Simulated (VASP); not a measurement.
# Ti4W4C4 at 2 levels of theory: results, times and hardware

The system is an interface cell of composition Ti4W4C4. A run at the r²SCAN+rVV10 level (12 atoms, 14×14×1 k mesh) finished in 88 min in VASP, with 1 MPI rank on an AMD EPYC (Zen 5).

Cell: 12 atoms, edges of 3.064, 3.064 and 26.631 Å, angles of 90°. Single point with forces and stress, run with VASP 6.6.1. Settings: plane waves to 520 eV with PAW (C, Ti_sv, W_sv); an 8×8×1 k mesh; no spin polarisation. PBE took 11 min with 1 MPI rank on an Intel Xeon. Result: no gap, largest force 1.224 eV/Å.

The forces show that the atoms are well away from equilibrium.

Another structure of this composition: 12 atoms, edges of 3.056, 3.056 and 25.780 Å, angles of 90°. Single point with forces and stress, computed with VASP 6.6.1. Settings: plane waves to 580 eV with PAW (C, Ti_sv, W_sv); a 14×14×1 k mesh; no spin polarisation. r²SCAN+rVV10 took 88 min with 1 MPI rank on an AMD EPYC (Zen 5). Result: no gap, largest force 1.299 eV/Å.

The forces show that the atoms are well away from equilibrium. The time of r²SCAN+rVV10 includes a first step with PBE, which took 30 min.

Each step of the r²SCAN+rVV10 run was launched with `mpirun -np 1 vasp_std > vasp.out`.

Times are wall-clock times, each measured once on a shared host, where other jobs can slow it. The results hold for the settings shown, and need not be converged.
